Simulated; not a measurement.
What PBE and full CI cost for NaGa

NaGa has 2 atoms, and is taken here with a charge of −1 and with spin multiplicity 4, which need not be its ground state. A run at the full CI/aug-cc-pVDZ level (63 basis functions) finished in 4.4 min, on 1 thread of an Arm Neoverse V1.

Neighbour distances: Na–Ga 3.39 Å. The geometry need not be a minimum. Single points, run with an electronic-structure code. Settings: aug-cc-pVDZ (63 functions). Hardware for each run: 1 thread of an Arm Neoverse V1.

Method          Energy (hartree)  Correlation energy (hartree)  Wall time  Notes
PBE             −2086.68707       –                             38 s       unrestricted
r²SCAN          −2087.04642       –                             86 s       unrestricted; also forces
HF              −2085.06602       –                             12 s       unrestricted
B3LYP           −2087.15666       –                             46 s       unrestricted
r²SCANh         −2087.03313       –                             1.8 min    unrestricted
ωB97X-V         −2086.85990       –                             61 s       unrestricted
B2PLYP          −2086.55210       –                             60 s       19 frozen orbitals; unrestricted
MP2             −2085.10736       −0.04134                      16 s       19 frozen orbitals; unrestricted
RPA@PBE         −2085.16609       −0.13191                      64 s       19 frozen orbitals; unrestricted
SC-NEVPT2(5,5)  −2085.10956       –                             32 s       frozen core; restricted open-shell
CCSD(T)         −2085.12581       −0.05979                      58 s       19 frozen orbitals; unrestricted; also forces
CCSDT           −2085.12633       −0.06327                      87 s       19 frozen orbitals; restricted open-shell
CCSDT(Q)        −2085.12660       −0.06058                      94 s       19 frozen orbitals; unrestricted
full CI         −2085.12643       –                             4.4 min    19 frozen orbitals; restricted open-shell

No ratio to PBE is drawn for the higher levels, because of different settings or searches for a lower state. The highest filled level lies above zero in at least one run, where the extra charge is then held only by the finite basis. CCSDT(Q) lies 0.79 millihartree below CCSD(T).

The full CI run was launched with:
    dft run in.yaml --threads 1 --pin off --events-out ev --progress --plain --max-ram 2393MiB

Times are wall-clock times, each measured once on a shared host, where other jobs can slow it. The times of the program are those of a development build of December 2026. Unless noted, its times include a search for a lower state from other starts. The results hold for the settings shown, and need not be converged.
